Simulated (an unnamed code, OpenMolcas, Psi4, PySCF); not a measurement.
How long does CCSD(T) take for BBrCl2?

BBrCl2 (SMILES ClB(Cl)Br) has 4 atoms, and is taken here as neutral and with spin multiplicity 3, which need not be its ground state. A run at the CCSD(T)/cc-pVDZ level (77 basis functions) finished in 69 s in the unnamed code, on 1 thread of an Arm Neoverse V1.

Neighbour distances: B–Br 1.90 Å, B–Cl 1.73 Å. Single points, run with the unnamed code. Settings: cc-pVDZ (77 functions); unrestricted. Each run used 1 thread of an Arm Neoverse V1.

Method   Energy (hartree)  Correlation energy (hartree)  Wall time  Notes
PBE      −3518.52547       –                             21 s
revPBE   −3518.92865       –                             21 s
r²SCAN   −3519.23363       –                             59 s
HF       −3515.99252       –                             12 s
B3LYP    −3519.36931       –                             28 s
HSE06    −3518.67124       –                             31 s
PBE0     −3518.68283       –                             24 s
B2PLYP   −3518.55258       –                             43 s       20 frozen orbitals
MP2      −3516.45189       −0.45937                      21 s       20 frozen orbitals
RPA@PBE  −3516.72656       −0.78823                      37 s       20 frozen orbitals
CCSD(T)  −3516.50749       −0.51497                      69 s       20 frozen orbitals

No ratio to PBE is drawn for the higher levels, because of different settings or searches for a lower state. MP2 gives 89 % of the correlation energy of CCSD(T).

The geometry is the same as above. Single points, run with Psi4 1.11. Settings: unrestricted.

Method   Basis                   Energy (hartree)  Correlation energy (hartree)  Dipole (D)  Hardware                                               Notes
PBE      cc-pVDZ (77 functions)  −3518.52547       –                             0.85        1 thread, Intel Xeon Platinum 8488C (Sapphire Rapids)
r²SCAN   cc-pVDZ (77 functions)  −3519.23368       –                             0.95        1 thread, Intel Xeon Platinum 8488C (Sapphire Rapids)  also forces
B3LYP    6-31G* (88 functions)   −3519.05296       –                             1.13        1 thread, AMD EPYC 7R43 (Zen 3)                        Cartesian functions; also forces
B2PLYP   cc-pVDZ (77 functions)  −3518.55264       –                             –           1 thread, Intel Xeon Platinum 8259CL (Cascade Lake)    20 frozen orbitals; density fitting for correlation
MP3      cc-pVDZ (77 functions)  −3516.48599       −0.49347                      –           1 thread, Intel Xeon Platinum 8259CL (Cascade Lake)    20 frozen orbitals
CCSD(T)  cc-pVDZ (77 functions)  −3516.50749       −0.51497                      –           1 thread, AMD EPYC 9R45 (Zen 5)                        20 frozen orbitals

No ratio to PBE/cc-pVDZ is drawn for the higher levels, since the runs differ in hardware or settings. The T1 diagnostic reaches 0.054, so coupled cluster is less dependable here than usual.

The geometry is the same as above. Single points, computed with PySCF 2.14.0. Settings: cc-pVDZ (77 functions); unrestricted. Each one ran with 1 thread of an Arm Neoverse V1.

Method   Energy (hartree)  Correlation energy (hartree)  Dipole (D)  Notes
PBE      −3518.52547       –                             0.85
r²SCAN   −3519.23362       –                             0.95
B3LYP    −3519.36931       –                             1.12
B2PLYP   −3518.55258       –                             –           20 frozen orbitals
CCSD(T)  −3516.50749       −0.51497                      –           20 frozen orbitals

The geometry is the same as above. Single points, computed with OpenMolcas 26.06. Settings: cc-pVDZ (77 functions). Each run used 1 thread of an Arm Neoverse V1.

Method   Energy (hartree)  Dipole (D)  Notes
PBE      −3518.52546       0.85        unrestricted
r²SCAN   −3519.23369       0.95        unrestricted
HF       −3515.99252       5.11        unrestricted
B3LYP    −3519.36931       1.12        unrestricted
CCSD(T)  −3516.50757       –           20 frozen orbitals; restricted open-shell

The CCSD(T)/cc-pVDZ (unnamed code) run was launched with:
    dft run input.yaml --threads 1 --pin off --max-ram 3480MiB --events-out events.jsonl --progress --plain --runs-dir runs

Each time is the wall time of a single run on a host shared with other jobs, which makes it rough. The times of the unnamed code are those of a development build of December 2026. Unless noted, its times include a search for a lower state from other starts. The results hold for the settings shown, and need not be converged.
